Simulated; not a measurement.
# How long does HSE06 take for Ca32AsF63?

The system is a supercell of composition Ca32AsF63 with a charge of −1 per cell. A run at the HSE06 level (96 atoms, 1×1×1 shifted k mesh) needed 66 s, on one NVIDIA GB200 GPU and 8 threads of an Arm Neoverse V2. Every run below took under five minutes.

Cell: 96 atoms, edges of 10.843 Å, angles of 90°, 13.28 Å³ per atom. Single point with forces, populations and analysis of states, run with an electronic-structure code. Settings: plane waves to 420 eV with PAW; a 1×1×1 shifted k mesh; spin-polarised; symmetry off. HSE06 took 66 s on one NVIDIA GB200 GPU and 8 threads of an Arm Neoverse V2. Result: gap 1.60 eV, largest force 0.066 eV/Å, net moment 1.00 μB.

Starting cell: 96 atoms, edges of 10.843 Å, angles of 90°, 13.28 Å³ per atom. Its atoms' positions may differ from those above. Relaxation of the atoms, computed with an electronic-structure code. Further output: populations. Settings: plane waves to 420 eV with PAW; a 1×1×1 shifted k mesh; spin-polarised; symmetry off. PBEsol took 8.3 s on one NVIDIA GB200 GPU and 8 threads of an Arm Neoverse V2. Result: gap 0.32 eV, net moment 1.00 μB.

The HSE06 run was launched with `dft run in.yaml --threads 8 --pin off --max-ram 118750MiB --runs-dir r --events-out ev --progress --plain --backend cuda --devices 0, --max-vram 170GiB`.

Times are wall-clock times, each measured once on a shared host, where other jobs can slow it. Other jobs may have used the GPU too. The times of the program are those of a development build of December 2026. With spin, its times can include a search for a lower state. Gaps lie between the cell's highest filled and lowest empty level on the k mesh. Results belong to these settings; their convergence is not shown here.
